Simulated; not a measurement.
The cost of calculations on C2H5Si

C2H5Si has 8 atoms, and is taken here as neutral and with spin multiplicity 2. A run at the CCSD(T)/def2-TZVPP level (174 basis functions) needed 93 s, on 2 threads of an Arm Neoverse V2. Every run below took under five minutes.

Neighbour distances: Si–C 1.81 Å, C–C 1.30 Å, Si–H 1.48 to 1.49 Å, C–H 1.09 Å. Single points, run with an electronic-structure code. Settings: def2-TZVPP (174 functions); unrestricted. Hardware for each run: 2 threads of an Arm Neoverse V2.

Method     Energy (hartree)  Correlation energy (hartree)  Wall time  Notes
PBE-D4     −368.38725        –                             2.5 s
r²SCAN-D4  −368.57423        –                             6.5 s
B3LYP-D4   −368.68653        –                             3.8 s
PBE0-D4    −368.42714        –                             3.8 s
ωB97M-V    −368.57659        –                             13 s
CCSD(T)    −368.02071        −0.47762                      93 s       7 frozen orbitals

No ratio to PBE-D4 is drawn for the higher levels, because of different settings or searches for a lower state. ⟨S²⟩ of the unrestricted determinant reaches 0.93, against 0.75 for a pure spin state.

The CCSD(T) run was launched with:
    dft run in.yaml --threads 2 --pin off --events-out ev --progress --plain --max-ram 4352MiB

Each time is the wall time of a single run on a host shared with other jobs, which makes it rough. The program was a development build of December 2026, and later builds may differ in speed. Unless noted, its times include a search for a lower state from other starts. Results belong to these settings; their convergence is not shown here.
